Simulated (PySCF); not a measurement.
# PmNH3F3: results and run times by method

PmNH3F3 has 8 atoms, and is taken here as neutral and with spin multiplicity 1. A run at the M06-L level (104 basis functions) finished in 8.3 s in PySCF, on 2 threads of an Arm Neoverse V1, building on an earlier run. Every run below took under ten seconds.

Neighbour distances: Pm–F 2.09 Å, Pm–N 2.60 Å, N–H 1.02 Å. Single points with forces, computed with PySCF 2.14.0. Settings: Pm lcecp-1-SVP with ECP50, F def2-SVP, N def2-SVP, H def2-SVP (104 functions); density fitting; 4 f electrons in the core, outside the multiplicity; started from an earlier run. Each one ran with 2 threads of an Arm Neoverse V1.

| Method | Energy (hartree) | HOMO–LUMO gap (eV) | Dipole (D) | Wall time |
| --- | --- | --- | --- | --- |
| revPBE | −390.13359 | 5.76 | 5.56 | 6.0 s |
| M06-L | −390.16959 | 6.88 | 5.53 | 8.3 s |

No ratio is drawn from the two times, because of a start from an earlier run.

The M06-L run was launched with `OMP_NUM_THREADS=2 python run.py`.

Times are wall-clock times, each measured once on a shared host, where other jobs can slow it. The results hold for the settings shown, and need not be converged.
